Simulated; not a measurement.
# Timings for Ge2Se: PBE, PBE0 and more

Ge2Se has 3 atoms, and is taken here with a charge of +1 and with spin multiplicity 2. A run at the PBE0-D4/def2-TZVP level (144 basis functions) needed 4.1 s, on 4 threads of an Arm Neoverse V1, building on an earlier run.

Neighbour distances: Ge–Se 2.36 Å, Ge–Ge 2.55 Å. Single points, computed with an electronic-structure code. Settings: def2-TZVP (144 functions); unrestricted; no search from other starts; started from an earlier run. Each one ran with 4 threads of an Arm Neoverse V1.

| Method | Energy (hartree) | Wall time |
| --- | --- | --- |
| PBE-D4 | −6554.35625 | 2.0 s |
| r²SCAN-D4 | −6555.29484 | 5.5 s |
| PBE0-D4 | −6554.52455 | 4.1 s |

No ratio to PBE-D4 is drawn for r²SCAN-D4 or PBE0-D4, because of a start from an earlier run.

The PBE0-D4 run was launched with `dft run in.yaml --threads 4 --pin off --events-out ev --progress --plain --max-ram 3916MiB`.

Each time is the wall time of a single run on a shared host, where other jobs can slow it. The times of the program are those of a development build of December 2026. Results belong to these settings; their convergence is not shown here.
